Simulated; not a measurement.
# C10H11F5O3Si at 9 levels of theory: results, times and hardware

C10H11F5O3Si (SMILES O[Si](O)(O)CCCCc1c(F)c(F)c(F)c(F)c1F) has 30 atoms, and is taken here as neutral and with spin multiplicity 1. A run at the RPA@PBE/def2-SVP level (325 basis functions) needed 6.5 s, on one NVIDIA H100 GPU and 2 threads of an AMD EPYC 7R13 (Zen 3), building on an earlier run. Every run below took under ten seconds.

Neighbour distances include: Si–O 1.66 to 1.67 Å, Si–C 1.86 Å, C–F 1.33 to 1.34 Å, C–C 1.40 to 1.53 Å. Single points, run with an electronic-structure code. Settings: no search from other starts. Each one ran with one NVIDIA H100 GPU and 2 threads of an AMD EPYC 7R13 (Zen 3).

| Method | Basis | Energy (hartree) | Correlation energy (hartree) | HOMO–LUMO gap (eV) | Wall time | Notes |
| --- | --- | --- | --- | --- | --- | --- |
| PBE-D4 | def2-SVP (325 functions) | −1399.94972 | – | 4.61 | 4.1 s | started from an earlier run |
| r²SCAN-D4 | def2-TZVP (661 functions) | −1402.14211 | – | 4.99 | 4.6 s | density fitting; started from an earlier run |
| HF | 6-31G (197 functions) | −1395.43617 | – | 12.84 | 3.4 s |  |
| B3LYP-D4 | 6-31G (197 functions) | −1401.86031 | – | 6.33 | 4.5 s |  |
| HSE06-D4 | def2-TZVP (661 functions) | −1401.36237 | – | 5.88 | 6.0 s | density fitting; started from an earlier run |
| PBE0-D4 | def2-SVP (325 functions) | −1400.00878 | – | 6.66 | 5.5 s | started from an earlier run |
| PBE-QIDH | def2-TZVP (661 functions) | −1401.14505 | – | – | 7.5 s | 23 frozen orbitals; density fitting; started from an earlier run |
| MP2 | def2-SVP (325 functions) | −1397.83495 | −2.88134 | – | 4.8 s | 23 frozen orbitals; started from an earlier run |
| RPA@PBE | def2-SVP (325 functions) | −1399.13733 | −4.34600 | – | 6.5 s | 23 frozen orbitals; started from an earlier run |

No ratio to PBE-D4/def2-SVP is drawn for the higher levels, because of different settings or a start from an earlier run.

The RPA@PBE/def2-SVP run was launched with `dft run in.yaml --threads 2 --pin off --events-out ev --progress --plain --max-ram 32768MiB --backend cuda --devices 0, --max-vram 18GiB`.

Each time is the wall time of a single run on a shared host, where other jobs can slow it. Other jobs may have used the GPU too. The program was a development build of December 2026, and later builds may differ in speed. The results hold for the settings shown, and need not be converged.
